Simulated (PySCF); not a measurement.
# The cost of calculations on C6H10O2

C6H10O2 (SMILES OC1CCCC2OC12) has 18 atoms, and is taken here as neutral and with spin multiplicity 1. An NMR calculation at the PBE0/pcSseg-1 level (186 basis functions) needed 22 s in PySCF, on 1 thread of an Arm Neoverse V2. Every run below took under a minute.

Neighbour distances: C–O 1.40 to 1.41 Å, C–C 1.47 to 1.53 Å, O–H 0.96 Å, C–H 1.09 to 1.10 Å. NMR calculations with field gradients, run with PySCF 2.14.0 (with in-house routines). Settings: pcSseg-1 (186 functions); density fitting. Hardware for each run: 1 thread of an Arm Neoverse V2.
- PBE0: 22 s; mean C shielding 143.2 ppm, mean H shielding 29.76 ppm, HOMO–LUMO gap 9.07 eV
- mPW1PW91: 30 s; mean C shielding 142.3 ppm, mean H shielding 29.82 ppm, HOMO–LUMO gap 9.07 eV

No cost ratio is given, since the runs differ in settings.

Times are wall-clock times, each measured once on a shared host, where other jobs can slow it. The results hold for the settings shown, and need not be converged.
